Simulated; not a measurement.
# CH8B3N3O: results and run times by method

CH8B3N3O (SMILES CN1BNB(O)NB1) has 16 atoms, and is taken here as neutral and with spin multiplicity 1. A run at the CCSD(T)/def2-SVP level (152 basis functions) needed 1.8 min, on 2 threads of an Intel Xeon at 2.5 GHz (Skylake/Cascade Lake). Every run below took under five minutes.

Neighbour distances include: C–N 1.46 Å, B–O 1.37 Å, B–N 1.42 to 1.44 Å, O–H 0.96 Å. Single points, run with an electronic-structure code. Hardware for each run: 2 threads of an Intel Xeon at 2.5 GHz (Skylake/Cascade Lake).
- MP2 (def2-TZVPP, 360 functions; 8 frozen orbitals): 43 s; energy −356.55551 hartree, correlation energy −1.31156 hartree
- CCSD(T) (def2-SVP, 152 functions; 8 frozen orbitals): 1.8 min; energy −355.99603 hartree, correlation energy −1.15383 hartree

No ratio is drawn from the two times, since the runs differ in settings.

Another geometry was used too. Neighbour distances include: C–N 1.45 Å, B–O 1.37 Å, B–N 1.41 to 1.43 Å, O–H 0.96 Å. Single point, computed with an electronic-structure code. Settings: def2-SVP (152 functions); no search from other starts. r²SCAN-D4 took 5.7 s on 2 threads of an Intel Xeon at 2.5 GHz (Skylake/Cascade Lake). Result: energy −356.78480 hartree, HOMO–LUMO gap 6.12 eV.

The CCSD(T)/def2-SVP run was launched with `dft run input.yaml --threads 2 --pin off --max-ram 5220MiB --events-out events.jsonl --progress --plain --runs-dir runs`.

Times are wall-clock times, each measured once on a shared host, where other jobs can slow it. The times of the program are those of a development build of December 2026. Unless noted, its times include a search for a lower state from other starts. Results belong to these settings; their convergence is not shown here.
